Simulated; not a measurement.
# What PBE and PBE0 cost for C10H16O3Ti

C10H16O3Ti has 30 atoms, and is taken here with a charge of +1 and with spin multiplicity 2. A run at the PBE0-D4/def2-SVP level (293 basis functions) took 30 s, on 4 threads of an Arm Neoverse V1.

Neighbour distances include: Ti–O 1.79 Å, Ti–C 2.12 to 2.87 Å, C–O 1.39 to 1.40 Å, C–C 1.40 to 1.48 Å. Single points, computed with an electronic-structure code. Settings: def2-SVP (293 functions); unrestricted; no search from other starts. Hardware for each run: 4 threads of an Arm Neoverse V1.
- PBE-D4 (started from an earlier run): 17 s; energy −1464.23052 hartree
- PBE0-D4: 30 s; energy −1464.26480 hartree

No cost ratio is given, since the runs differ in settings.

The PBE0-D4 run was launched with `dft run in.yaml --threads 4 --pin off --events-out ev --progress --plain --max-ram 6963MiB`.

Times are wall-clock times, each measured once on a host shared with other jobs, which makes it rough. The times of the program are those of a development build of December 2026. The results hold for the settings shown, and need not be converged.
